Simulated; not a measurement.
# How long does CCSD(T) take for C5Ge?

C5Ge has 6 atoms, and is taken here as neutral and with spin multiplicity 1. A run at the CCSD(T)/def2-TZVPP level (203 basis functions) needed 3.4 min, on 4 threads of an Arm Neoverse V2, building on an earlier run.

Neighbour distances: Ge–C 1.84 Å, C–C 1.29 to 1.31 Å. Single points, computed with an electronic-structure code. Settings: no search from other starts.

| Method | Basis | Energy (hartree) | Correlation energy (hartree) | HOMO–LUMO gap (eV) | Wall time | Hardware | Notes |
| --- | --- | --- | --- | --- | --- | --- | --- |
| BLYP-D4 | def2-TZVP (203 functions) | −2267.36170 | – | – | 7.0 s | 4 threads, Arm Neoverse V2 | started from an earlier run |
| PBE-D4 | def2-TZVP (203 functions) | −2266.77635 | – | – | 8.0 s | 4 threads, Arm Neoverse V1 | started from an earlier run |
| r²SCAN-D4 | def2-TZVP (203 functions) | −2267.18949 | – | – | 19 s | 4 threads, Arm Neoverse V2 | started from an earlier run |
| HF | 6-31G (72 functions) | −2264.00813 | – | 5.85 | 1.1 s | 4 threads, Arm Neoverse V1 |  |
| B3LYP-D4 | 6-31G (72 functions) | −2266.91224 | – | 0.90 | 7.0 s | 4 threads, Arm Neoverse V1 |  |
| CAM-B3LYP-D4 | def2-TZVP (203 functions) | −2267.30849 | – | 3.24 | 16 s | 4 threads, Arm Neoverse V2 | started from an earlier run |
| PBE0-D4 | def2-TZVP (203 functions) | −2266.80617 | – | 1.24 | 24 s | 4 threads, Arm Neoverse V2 | started from an earlier run |
| B2PLYP | def2-TZVP (203 functions) | −2266.78554 | – | – | 31 s | 4 threads, Arm Neoverse V2 | 14 frozen orbitals; started from an earlier run |
| MP2 | def2-TZVP (203 functions) | −2265.40602 | −0.93992 | – | 11 s | 4 threads, Arm Neoverse V2 | 14 frozen orbitals; started from an earlier run |
| CCSD(T) | def2-TZVPP (203 functions) | −2265.47655 | −1.01046 | – | 3.4 min | 4 threads, Arm Neoverse V2 | 14 frozen orbitals; started from an earlier run |

With matching settings and hardware, B3LYP-D4/6-31G took about 6.4 times as long as HF/6-31G. No ratio to HF/6-31G is drawn for the other higher levels, since the runs differ in hardware and settings.

The CCSD(T)/def2-TZVPP run was launched with `dft run in.yaml --threads 4 --pin off --events-out ev --progress --plain --max-ram 4787MiB`.

Each time is the wall time of a single run on a host shared with other jobs, which makes it rough. The program was a development build of December 2026, and later builds may differ in speed. The results hold for the settings shown, and need not be converged.
